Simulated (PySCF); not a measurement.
# C3H8OSi2 at 3 levels of theory: results, times and hardware

C3H8OSi2 (SMILES CO[SiH2]C#C[SiH3]) has 14 atoms, and is taken here as neutral and with spin multiplicity 1. An NMR calculation at the PBE0/pcseg-1 level (132 basis functions) took 13 s in PySCF, on 1 thread of an Intel Xeon Platinum 8559C (Emerald Rapids). Every run below took under a minute.

Neighbour distances include: Si–O 1.62 Å, Si–C 1.85 to 1.86 Å, C–O 1.39 Å, C–C 1.21 Å. NMR calculations, run with PySCF 2.14.0 (with in-house routines). Settings: density fitting. Hardware for each run: 1 thread of an Intel Xeon Platinum 8559C (Emerald Rapids).
- PBE0 (pcseg-1, 132 functions; also field gradients): 13 s; mean C shielding 103.4 ppm, mean H shielding 27.55 ppm, HOMO–LUMO gap 7.30 eV
- X3LYP (ANO-RCC-VDZP, 132 functions; continuum solvent, tetrahydrofuran): 24 s; mean C shielding 96.8 ppm, mean H shielding 27.52 ppm, HOMO–LUMO gap 7.02 eV
- ωB97X-D (pcSseg-1, 156 functions; also field gradients): 41 s; mean C shielding 92.3 ppm, mean H shielding 27.63 ppm, HOMO–LUMO gap 10.94 eV

No ratio to PBE0/pcseg-1 is drawn for X3LYP/ANO-RCC-VDZP or ωB97X-D/pcSseg-1, since the runs differ in settings.

Each time is the wall time of a single run on a shared host, where other jobs can slow it. Results belong to these settings; their convergence is not shown here.
